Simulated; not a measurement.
# CH3B2O: results and run times by method

CH3B2O (SMILES BC=B[O]) has 7 atoms, and is taken here as neutral and with spin multiplicity 2. A run at the CCSD(T)/def2-TZVPP level (166 basis functions) took 80 s, on 2 threads of an Arm Neoverse V2. Every run below took under five minutes.

Neighbour distances: B–O 1.21 Å, B–C 1.50 to 1.52 Å, C–H 1.09 Å, B–H 1.20 Å. Single points, run with an electronic-structure code. Settings: def2-TZVPP (166 functions); unrestricted. Hardware for each run: 2 threads of an Arm Neoverse V2.

| Method | Energy (hartree) | Correlation energy (hartree) | Wall time | Notes |
| --- | --- | --- | --- | --- |
| PBE-D4 | −164.66419 | – | 1.9 s |  |
| r²SCAN-D4 | −164.78573 | – | 4.4 s |  |
| B3LYP-D4 | −164.90212 | – | 2.5 s |  |
| PBE0-D4 | −164.67706 | – | 2.3 s |  |
| ωB97M-V | −164.81423 | – | 8.0 s |  |
| CCSD(T) | −164.52125 | −0.60391 | 80 s | 4 frozen orbitals |

No ratio to PBE-D4 is drawn for the higher levels, because of different settings or searches for a lower state.

The CCSD(T) run was launched with `dft run in.yaml --threads 2 --pin off --events-out ev --progress --plain --max-ram 4352MiB`.

Times are wall-clock times, each measured once on a host shared with other jobs, which makes it rough. The times of the program are those of a development build of December 2026. Unless noted, its times include a search for a lower state from other starts. The results hold for the settings shown, and need not be converged.
